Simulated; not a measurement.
# The cost of calculations on CH5GaO2

CH5GaO2 has 9 atoms, and is taken here as neutral and with spin multiplicity 1. A run at the r²SCAN-D4/def2-SVP level (99 basis functions) took 1.2 s, on 2 threads of an Intel Xeon 6975P-C (Granite Rapids). Every run below took under ten seconds.

Neighbour distances include: Ga–O 1.83 to 2.27 Å, Ga–C 2.47 Å, C–O 1.37 to 1.44 Å, Ga–H 1.54 to 1.55 Å. Single points, run with an electronic-structure code. Each one ran with 2 threads of an Intel Xeon 6975P-C (Granite Rapids).

| Method | Basis | Energy (hartree) | HOMO–LUMO gap (eV) | Wall time | Notes |
| --- | --- | --- | --- | --- | --- |
| r²SCAN-D4 | def2-SVP (99 functions) | −2115.91797 | 5.16 | 1.2 s | no search from other starts |
| HF | STO-3G (38 functions) | −2088.88760 | – | 0.18 s |  |

No cost ratio is given, since the runs differ in settings.

The r²SCAN-D4/def2-SVP run was launched with `dft run input.yaml --threads 2 --pin off --max-ram 4350MiB --events-out events.jsonl --progress --plain --runs-dir runs`.

Times are wall-clock times, each measured once on a host shared with other jobs, which makes it rough. The times of the program are those of a development build of December 2026. Unless noted, its times include a search for a lower state from other starts. The results hold for the settings shown, and need not be converged.
